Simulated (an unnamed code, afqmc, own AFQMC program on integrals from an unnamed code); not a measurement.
# The cost of calculations on CH6ClGaOSi

CH6ClGaOSi has 11 atoms, and is taken here as neutral and with spin multiplicity 1. A run at the CCSD(T)/def2-QZVPP level (523 basis functions) took 82 s in the unnamed code, on one NVIDIA H100 GPU and 1 thread of an AMD EPYC 7R13 (Zen 3).

Neighbour distances include: Ga–Cl 2.15 Å, Ga–O 1.77 Å, Ga–C 1.94 Å, Si–O 1.65 Å. Single points, computed with the unnamed code. Each run used one NVIDIA H100 GPU and 1 thread of an AMD EPYC 7R13 (Zen 3).

| Method | Basis | Energy (hartree) | Correlation energy (hartree) | Wall time | Notes |
| --- | --- | --- | --- | --- | --- |
| PBE | def2-TZVP (220 functions) | −2790.91401 | – | 2.2 s | unrestricted |
| r²SCAN | def2-TZVP (220 functions) | −2791.56400 | – | 2.7 s | unrestricted |
| HF | def2-SVP (126 functions) | −2787.47649 | – | 1.5 s | unrestricted |
| B3LYP | def2-TZVP (220 functions) | −2791.78532 | – | 1.9 s | unrestricted |
| PBE0 | def2-TZVP (220 functions) | −2791.03125 | – | 2.5 s | unrestricted |
| ωB97M-V | def2-TZVP (220 functions) | −2791.49268 | – | 4.1 s | unrestricted |
| B2PLYP | def2-TZVP (220 functions) | −2790.93800 | – | 2.5 s | 26 frozen orbitals; unrestricted |
| CCSD(T) | def2-TZVPP (278 functions) | −2789.01562 | −0.88631 | 3.8 s | 26 frozen orbitals |
| CCSD(T) | def2-QZVPP (523 functions) | −2789.14435 | −0.94699 | 82 s | 26 frozen orbitals |

No ratio to PBE/def2-TZVP is drawn for the higher levels, because of different settings or searches for a lower state.

The geometry is the same as above. Single point, run with afqmc (an in-house AFQMC program). Settings: def2-SVP (126 functions); 30 correlated electrons; integrals made beforehand. AFQMC/CISD (phaseless, with the CISD trial state; statistical error 0.32 millihartree), on one NVIDIA H100 GPU and 2 threads of an AMD EPYC 7R13 (Zen 3). Result: energy −2788.17432 hartree.

The CCSD(T)/def2-QZVPP run was launched with `dft run in.yaml --threads 1 --pin off --events-out ev --progress --plain --max-ram 16896MiB --backend cuda --devices 0, --max-vram 18GiB`.

Each time is the wall time of a single run on a shared host, where other jobs can slow it. Other jobs may have used the GPU too. The unnamed code was a development build of December 2026, and later builds may differ in speed. Unless noted, its times include a search for a lower state from other starts. Results belong to these settings; their convergence is not shown here.
